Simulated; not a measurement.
What PBE and MP2 cost for VB6

VB6 has 7 atoms, and is taken here with a charge of +1 and with spin multiplicity 1. A run at the MP2/def2-TZVP level (231 basis functions) finished in 44 s, on 4 threads of an Arm Neoverse V1, building on an earlier run. Every run below took under a minute.

Neighbour distances: V–B 1.86 to 2.01 Å, B–B 1.54 to 1.84 Å. Single points, computed with an electronic-structure code. Settings: no search from other starts. Each run used 4 threads of an Arm Neoverse V1.

Method     Basis                      Energy (hartree)  Correlation energy (hartree)  HOMO–LUMO gap (eV)  Wall time  Notes
BLYP-D4    def2-TZVP (231 functions)  −1092.59361       –                             0.05                8.5 s      started from an earlier run
PBE-D4     def2-TZVP (231 functions)  −1092.15754       –                             0.03                6.0 s      started from an earlier run; also forces
r²SCAN-D4  def2-TZVP (231 functions)  −1092.46126       –                             0.41                9.0 s      started from an earlier run
HF         STO-3G (48 functions)      −1078.69781       –                             8.00                0.30 s
PBE0-D4    def2-TZVP (231 functions)  −1092.14593       –                             2.19                15 s       started from an earlier run
ωB97M-V    def2-TZVP (231 functions)  −1092.41828       –                             6.09                54 s       started from an earlier run
B2PLYP     def2-TZVP (231 functions)  −1092.25100       –                             –                   16 s       11 frozen orbitals; started from an earlier run
MP2        def2-TZVP (231 functions)  −1091.31914       −0.97328                      –                   44 s       11 frozen orbitals; started from an earlier run

No ratio to PBE-D4/def2-TZVP is drawn for the higher levels, since the runs differ in settings.

The MP2/def2-TZVP run was launched with:
    dft run in.yaml --threads 4 --pin off --events-out ev --progress --plain --max-ram 4787MiB

Times are wall-clock times, each measured once on a shared host, where other jobs can slow it. The times of the program are those of a development build of December 2026. Results belong to these settings; their convergence is not shown here.
